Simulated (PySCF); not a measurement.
# C10H16 at 2 levels of theory: results, times and hardware

C10H16 (SMILES C=C(C)C1CC=C(C)CC1) has 26 atoms, and is taken here as neutral and with spin multiplicity 1. An NMR calculation at the PBE0/pcSseg-1 level (250 basis functions) finished in 56 s in PySCF, on 1 thread of an Arm Neoverse V1. Every run below took under five minutes.

Neighbour distances: C–C 1.34 to 1.53 Å, C–H 1.09 to 1.11 Å. NMR calculations, computed with PySCF 2.14.0 (with in-house routines). Settings: pcSseg-1 (250 functions); density fitting. Each one ran with 1 thread of an Arm Neoverse V1.

| Method | Mean C shielding (ppm) | Mean H shielding (ppm) | HOMO–LUMO gap (eV) | Wall time | Notes |
| --- | --- | --- | --- | --- | --- |
| KT2 | 112.6 | 28.74 | 5.03 | 86 s |  |
| PBE0 | 110.8 | 28.83 | 7.10 | 56 s | continuum solvent, cyclohexane |

No ratio is drawn from the two times, since the runs differ in settings.

Times are wall-clock times, each measured once on a shared host, where other jobs can slow it. Results belong to these settings; their convergence is not shown here.
